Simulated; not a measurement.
Timings for CH5BBrNO: PBE, CCSD(T) and more

CH5BBrNO (SMILES COB(N)Br) has 10 atoms, and is taken here as neutral and with spin multiplicity 1. A run at the CCSD(T)/def2-TZVPP level (242 basis functions) needed 3.2 min, on 4 threads of an Arm Neoverse V2.

Neighbour distances include: B–Br 1.94 Å, C–O 1.41 Å, B–O 1.35 Å, B–N 1.40 Å. Single points, computed with an electronic-structure code. Hardware for each run: 4 threads of an Arm Neoverse V2.

Method     Basis                       Energy (hartree)  Correlation energy (hartree)  HOMO–LUMO gap (eV)  Dipole (D)  Wall time  Notes
BLYP-D4    def2-TZVPP (242 functions)  −2770.27944       –                             6.18                –           2.0 s
revPBE-D4  def2-TZVPP (242 functions)  −2770.04036       –                             6.38                –           1.9 s
B97M-V     def2-TZVPP (242 functions)  −2769.82305       –                             6.95                –           9.0 s
r²SCAN-D4  def2-TZVPP (242 functions)  −2770.18408       –                             7.41                3.90        4.4 s      also forces
BHLYP-D4   def2-TZVPP (242 functions)  −2770.20205       –                             10.20               –           2.8 s
HSE06-D4   def2-TZVPP (242 functions)  −2769.77972       –                             7.71                –           2.8 s
PBE0-D4    def2-TZVPP (242 functions)  −2769.78604       –                             8.48                –           2.5 s
PBE-QIDH   def2-TZVPP (242 functions)  −2769.44611       –                             –                   –           5.0 s      13 frozen orbitals
MP2        def2-QZVPP (467 functions)  −2768.82969       −1.36422                      –                   –           20 s       13 frozen orbitals
RPA@PBE    def2-TZVPP (242 functions)  −2768.90556       −1.55550                      –                   –           4.9 s      13 frozen orbitals
CCSD(T)    def2-TZVPP (242 functions)  −2768.46739       −1.06061                      –                   –           3.2 min    13 frozen orbitals

With matching settings and hardware, PBE-QIDH/def2-TZVPP took about 2.5 times as long as BLYP-D4/def2-TZVPP, RPA@PBE/def2-TZVPP about 2.5 times and CCSD(T)/def2-TZVPP about 96 times. No ratio to BLYP-D4/def2-TZVPP is drawn for r²SCAN-D4/def2-TZVPP or MP2/def2-QZVPP, since the runs differ in settings.

Another geometry was used too. Neighbour distances include: B–Br 1.96 Å, C–O 1.41 Å, B–O 1.35 Å, B–N 1.39 Å. Single points, run with an electronic-structure code.

Method   Basis                       Energy (hartree)  Correlation energy (hartree)  HOMO–LUMO gap (eV)  Dipole (D)  Wall time  Hardware                                            Notes
PBE-D4   def2-TZVPP (242 functions)  −2769.68345       –                             6.44                1.51        4.1 s      2 threads, AMD EPYC 7R13 (Zen 3)                    also forces
MP2      def2-QZVPP (467 functions)  −2768.83258       −1.36454                      –                   –           3.5 s      1 × NVIDIA H100 + 2 threads, AMD EPYC 7R13 (Zen 3)  13 frozen orbitals
CCSD(T)  def2-TZVPP (242 functions)  −2768.46986       −1.06044                      –                   –           3.0 s      1 × NVIDIA H100 + 2 threads, AMD EPYC 7R13 (Zen 3)  13 frozen orbitals

No ratio to PBE-D4/def2-TZVPP is drawn for MP2/def2-QZVPP or CCSD(T)/def2-TZVPP, since the runs differ in hardware and settings.

Neighbour distances at the start include: B–Br 1.92 Å, C–O 1.41 Å, B–O 1.34 Å, B–N 1.39 Å. Geometry optimisation, run with an electronic-structure code. Settings: def2-TZVP (202 functions). PBE0-D4 took 16 s on one NVIDIA H100 GPU and 2 threads of an AMD EPYC 7R13 (Zen 3). Result: energy −2769.78618 hartree, dipole 1.48 D.

The CCSD(T)/def2-TZVPP (CPU) run was launched with:
    dft run in.yaml --threads 4 --pin off --events-out ev --progress --plain --max-ram 10444MiB

Each time is the wall time of a single run on a host shared with other jobs, which makes it rough. Other jobs may have used the GPU too. The program was a development build of December 2026, and later builds may differ in speed. Unless noted, its times include a search for a lower state from other starts. The results hold for the settings shown, and need not be converged.
